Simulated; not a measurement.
Timings for Hf32AgO64: PBE, HSE06 and more

The system is a supercell of composition Hf32AgO64 with a charge of +1 per cell. A run at the HSE06 level (97 atoms, 1×1×1 k mesh) needed 18 s, on one NVIDIA H100 GPU and 4 threads of an AMD EPYC 7R13 (Zen 3). Every run below took under a minute.

Cell: 97 atoms, edges of 10.323, 10.425 and 10.705 Å, angles of 90°, 99.7° and 90°, 11.71 Å³ per atom. Single points with forces, run with an electronic-structure code. Settings: no spin polarisation. Hardware for each run: one NVIDIA H100 GPU and 4 threads of an AMD EPYC 7R13 (Zen 3).

Method  Basis                         k mesh         Gap (eV)  Largest force (eV/Å)  Wall time
PBE     PAW (an earlier set), 420 eV  1×1×1 shifted  3.50      0.022                 2.3 s
r²SCAN  PAW (an earlier set), 500 eV  1×1×1          3.80      0.189                 2.6 s
HSE06   PAW (an earlier set), 420 eV  1×1×1          4.90      0.328                 18 s

No ratio to PBE is drawn for r²SCAN or HSE06, since the runs differ in settings.

Each time is the wall time of a single run on a host shared with other jobs, which makes it rough. Other jobs may have used the GPU too. The program was a development build of December 2026, and later builds may differ in speed. Gaps lie between the cell's highest filled and lowest empty level on the k mesh. The results hold for the settings shown, and need not be converged.
